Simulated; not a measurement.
# The cost of calculations on CH10B2Si2

CH10B2Si2 (SMILES B[SiH2]B[SiH2]C) has 15 atoms, and is taken here as neutral and with spin multiplicity 1. A run at the CCSD(T)/def2-TZVPP level (317 basis functions) needed 9.3 min, on 4 threads of an AMD EPYC 9R14 (Zen 4).

Neighbour distances include: Si–C 1.88 Å, B–Si 2.00 to 2.01 Å, Si–H 1.49 to 1.50 Å, C–H 1.09 Å. Single points, run with an electronic-structure code. Each one ran with 4 threads of an AMD EPYC 9R14 (Zen 4).

| Method | Basis | Energy (hartree) | Correlation energy (hartree) | HOMO–LUMO gap (eV) | Dipole (D) | Wall time | Notes |
| --- | --- | --- | --- | --- | --- | --- | --- |
| PBE-D4 | def2-TZVPP (317 functions) | −672.32572 | – | 2.39 | 0.61 | 2.5 s | also forces |
| r²SCAN-D4 | def2-TZVPP (317 functions) | −672.66110 | – | 2.83 | 0.62 | 3.9 s | also forces |
| B3LYP-D4 | def2-TZVPP (317 functions) | −672.86183 | – | 4.02 | 0.56 | 5.5 s | also forces |
| PBE0-D4 | def2-TZVPP (317 functions) | −672.41266 | – | 4.36 | – | 3.1 s |  |
| ωB97X-V | def2-TZVPP (317 functions) | −672.66788 | – | 8.76 | – | 7.0 s |  |
| B2PLYP | def2-TZVPP (317 functions) | −672.43133 | – | – | – | 6.0 s | 13 frozen orbitals |
| MP2 | def2-QZVPP (611 functions) | −671.59921 | −0.66878 | – | – | 24 s | 13 frozen orbitals |
| CCSD(T) | def2-TZVPP (317 functions) | −671.64682 | −0.73842 | – | – | 9.3 min | 13 frozen orbitals |

With matching settings and hardware, r²SCAN-D4/def2-TZVPP took about 1.5 times as long as PBE-D4/def2-TZVPP, and B3LYP-D4/def2-TZVPP about 2.2 times. No ratio to PBE-D4/def2-TZVPP is drawn for the other higher levels, since the runs differ in settings.

The CCSD(T)/def2-TZVPP run was launched with `dft run in.yaml --threads 4 --pin off --events-out ev --progress --plain --max-ram 10444MiB`.

Times are wall-clock times, each measured once on a shared host, where other jobs can slow it. The times of the program are those of a development build of December 2026. Unless noted, its times include a search for a lower state from other starts. Results belong to these settings; their convergence is not shown here.
